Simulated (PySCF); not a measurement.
# The cost of calculations on BH3F

BH3F (SMILES B[FH+]) has 5 atoms, and is taken here with a charge of +1 and with spin multiplicity 1. A run at the CCSD(T)/jun-cc-pV(T+d)Z level (120 basis functions) finished in 39 s in PySCF, on 1 thread of an Arm Neoverse V1. Every run below took under a minute.

Neighbour distances: B–F 1.52 Å, F–H 0.96 Å, B–H 1.19 Å. Single points, computed with PySCF 2.14.0 (with in-house routines). Hardware for each run: 1 thread of an Arm Neoverse V1.

| Method | Basis | Energy (hartree) | Correlation energy (hartree) | HOMO–LUMO gap (eV) | Wall time | Notes |
| --- | --- | --- | --- | --- | --- | --- |
| HF | jun-cc-pV(T+d)Z (120 functions) | −125.58731 | – | 17.00 | 0.27 s | density fitting |
| B3LYP-D3(BJ) | def2-TZVP (80 functions) | −126.19553 | – | 8.58 | 0.66 s | density fitting |
| MP2 | jun-cc-pV(T+d)Z (120 functions) | −125.94251 | −0.35518 | – | 2.1 s | 2 frozen orbitals |
| CCSD(T) | jun-cc-pV(T+d)Z (120 functions) | −125.96875 | −0.38142 | – | 39 s | 2 frozen orbitals |

No ratio to HF/jun-cc-pV(T+d)Z is drawn for B3LYP-D3(BJ)/def2-TZVP, MP2/jun-cc-pV(T+d)Z or CCSD(T)/jun-cc-pV(T+d)Z, since the runs differ in settings. MP2/jun-cc-pV(T+d)Z gives 93 % of the correlation energy of CCSD(T)/jun-cc-pV(T+d)Z.

Each time is the wall time of a single run on a shared host, where other jobs can slow it. Results belong to these settings; their convergence is not shown here.
